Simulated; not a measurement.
# C2H6BClO: results and run times by method

C2H6BClO has 11 atoms, and is taken here as neutral and with spin multiplicity 1. A run at the CCSD(T)/def2-TZVPP level (250 basis functions) needed 1.8 min, on 4 threads of an Arm Neoverse V2. Every run below took under five minutes.

Neighbour distances: B–Cl 1.68 Å, B–O 1.20 Å, C–C 1.52 Å, C–H 1.09 Å. No bond of normal length joins BOCl and C2H6, which come within 2.93 Å. The geometry need not be a minimum. Single points, computed with an electronic-structure code. Each one ran with 4 threads of an Arm Neoverse V2.

| Method | Basis | Energy (hartree) | Correlation energy (hartree) | HOMO–LUMO gap (eV) | Wall time | Notes |
| --- | --- | --- | --- | --- | --- | --- |
| LDA | def2-TZVPP (250 functions) | −637.18440 | – | – | 0.90 s |  |
| PBE-D4 | def2-TZVPP (250 functions) | −639.84538 | – | – | 1.4 s |  |
| B97M-V | def2-TZVPP (250 functions) | −640.13674 | – | – | 5.5 s |  |
| r²SCAN-D4 | def2-TZVPP (250 functions) | −640.12804 | – | – | 2.8 s |  |
| HF | STO-3G (35 functions) | −631.17095 | – | – | 0.10 s |  |
| B3LYP-D4 | def2-TZVPP (250 functions) | −640.30250 | – | – | 1.9 s |  |
| PBE0-D4 | def2-TZVPP (250 functions) | −639.89782 | – | 9.49 | 2.0 s |  |
| ωB97M-V | def2-TZVPP (250 functions) | −640.15755 | – | – | 5.5 s |  |
| PBE-QIDH | def2-TZVPP (250 functions) | −639.78527 | – | – | 3.8 s | 9 frozen orbitals |
| MP2 | def2-QZVPP (478 functions) | −639.41070 | −0.94740 | – | 15 s | 9 frozen orbitals |
| RPA@PBE | def2-TZVPP (250 functions) | −639.83228 | −1.44133 | – | 4.1 s | 9 frozen orbitals |
| CCSD(T) | def2-TZVPP (250 functions) | −639.40372 | −0.96184 | – | 1.8 min | 9 frozen orbitals |

At the same numerical settings on the same kind of machine, PBE-QIDH/def2-TZVPP took about 2.8 times as long as PBE-D4/def2-TZVPP, RPA@PBE/def2-TZVPP about 3.0 times and CCSD(T)/def2-TZVPP about 80 times. No ratio to PBE-D4/def2-TZVPP is drawn for MP2/def2-QZVPP, since the runs differ in settings.

The CCSD(T)/def2-TZVPP run was launched with `dft run in.yaml --threads 4 --pin off --events-out ev --progress --plain --max-ram 9574MiB`.

Each time is the wall time of a single run on a host shared with other jobs, which makes it rough. The program was a development build of December 2026, and later builds may differ in speed. Unless noted, its times include a search for a lower state from other starts. Results belong to these settings; their convergence is not shown here.
